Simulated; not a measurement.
# Timings for C4H10AlN: r²SCAN and PBE0

C4H10AlN (SMILES C[N]1CC[CH2][AlH]1) has 16 atoms, and is taken here as neutral and with spin multiplicity 3, which need not be its ground state. A run at the PBE0/def2-SVPD level (204 basis functions) finished in 4.8 s, on 4 threads of an Intel Xeon 6975P-C (Granite Rapids).

Neighbour distances include: Al–N 1.80 Å, Al–C 1.98 Å, C–N 1.44 to 1.46 Å, C–C 1.55 Å. Single point, computed with an electronic-structure code. Settings: def2-SVPD (204 functions); unrestricted. PBE0 took 4.8 s on 4 threads of an Intel Xeon 6975P-C (Granite Rapids). Result: energy −454.90398 hartree.

Another geometry was used too. Neighbour distances include: Al–N 1.79 Å, Al–C 1.99 Å, C–N 1.45 to 1.46 Å, C–C 1.54 to 1.55 Å. Single point, run with an electronic-structure code. Settings: def2-SVP (138 functions); unrestricted; no search from other starts. r²SCAN-D4 took 1.9 s on 4 threads of an Intel Xeon 6975P-C (Granite Rapids). Result: energy −455.10521 hartree.

The PBE0/def2-SVPD run was launched with `dft run input.yaml --threads 4 --pin off --max-ram 7830MiB --events-out events.jsonl --progress --plain --runs-dir runs`.

Each time is the wall time of a single run on a host shared with other jobs, which makes it rough. The program was a development build of December 2026, and later builds may differ in speed. Unless noted, its times include a search for a lower state from other starts. The results hold for the settings shown, and need not be converged.
